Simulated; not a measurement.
# CH3BrOSi at 11 levels of theory: results, times and hardware

CH3BrOSi (SMILES BrC1O[SiH2]1) has 7 atoms, and is taken here as neutral and with spin multiplicity 1. A run at the CCSD(T)/def2-TZVPP level (194 basis functions) took 87 s, on 2 threads of an Arm Neoverse V2. Every run below took under five minutes.

Neighbour distances include: C–Br 1.93 Å, Si–O 1.68 Å, Si–C 1.81 Å, C–O 1.43 Å. Single points, run with an electronic-structure code. Each one ran with 2 threads of an Arm Neoverse V2.

| Method | Basis | Energy (hartree) | Correlation energy (hartree) | HOMO–LUMO gap (eV) | Dipole (D) | Wall time | Notes |
| --- | --- | --- | --- | --- | --- | --- | --- |
| BLYP-D4 | def2-TZVPP (194 functions) | −2978.82409 | – | 4.18 | – | 2.1 s |  |
| revPBE-D4 | def2-TZVPP (194 functions) | −2978.51813 | – | 4.25 | – | 2.1 s |  |
| B97M-V | def2-TZVPP (194 functions) | −2978.25603 | – | 4.70 | – | 9.5 s |  |
| r²SCAN-D4 | def2-TZVPP (194 functions) | −2978.71673 | – | 4.71 | 2.72 | 5.5 s | also forces |
| BHLYP-D4 | def2-TZVPP (194 functions) | −2978.74786 | – | 8.20 | – | 3.2 s |  |
| HSE06-D4 | def2-TZVPP (194 functions) | −2978.26473 | – | 5.49 | – | 3.4 s |  |
| PBE0-D4 | def2-TZVPP (194 functions) | −2978.27248 | – | 6.26 | – | 2.9 s |  |
| B2PLYP | def2-TZVPP (194 functions) | −2978.22811 | – | – | – | 5.5 s | 16 frozen orbitals |
| MP2 | def2-QZVPP (363 functions) | −2977.06830 | −1.15227 | – | – | 17 s | 16 frozen orbitals |
| RPA@PBE | def2-TZVPP (194 functions) | −2977.04732 | −1.25446 | – | – | 4.6 s | 16 frozen orbitals |
| CCSD(T) | def2-TZVPP (194 functions) | −2976.70355 | −0.85165 | – | – | 87 s | 16 frozen orbitals |

On like hardware and at like settings, B2PLYP/def2-TZVPP took about 2.6 times as long as BLYP-D4/def2-TZVPP, RPA@PBE/def2-TZVPP about 2.1 times and CCSD(T)/def2-TZVPP about 40 times. No ratio to BLYP-D4/def2-TZVPP is drawn for r²SCAN-D4/def2-TZVPP or MP2/def2-QZVPP, since the runs differ in settings.

The CCSD(T)/def2-TZVPP run was launched with `dft run in.yaml --threads 2 --pin off --events-out ev --progress --plain --max-ram 4352MiB`.

Times are wall-clock times, each measured once on a host shared with other jobs, which makes it rough. The program was a development build of December 2026, and later builds may differ in speed. Unless noted, its times include a search for a lower state from other starts. The results hold for the settings shown, and need not be converged.
